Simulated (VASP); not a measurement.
# Hf4CoSi3O16 at 2 levels of theory: results, times and hardware

The system is a supercell of composition Hf4CoSi3O16. A run at the HSE06 level (24 atoms, 1×1×1 shifted k mesh) took 11 min in VASP, with 1 MPI rank on an AMD EPYC (Zen 5).

Cell: 24 atoms, edges of 6.647, 6.647 and 6.015 Å, angles of 90°, 11.07 Å³ per atom. Single points with forces, stress and populations, run with VASP 6.6.1. Settings: plane waves to 520 eV with PAW (Co, Hf_pv, O, Si); a 1×1×1 shifted k mesh; spin-polarised; symmetry off; total moment held. Each run used 1 MPI rank on an AMD EPYC (Zen 5).

| Method | Pressure (GPa) | Largest force (eV/Å) | Net moment (μB) | Wall time | Notes |
| --- | --- | --- | --- | --- | --- |
| PBE | 3.6 | 0.195 | 5.00 | 1.7 min | also fields on a grid |
| HSE06 | −4.6 | 0.467 | 5.00 | 11 min | PRECFOCK = Fast; also field gradients |

No cost ratio is given, since the runs differ in settings. The time of HSE06 includes a first step with PBE, which took 92 s.

Each step of the HSE06 run was launched with `mpirun -np 1 vasp_std > vasp.out`.

Each time is the wall time of a single run on a host shared with other jobs, which makes it rough. The 1×1×1 mesh is coarse, and a denser one would cost more. Results belong to these settings; their convergence is not shown here.
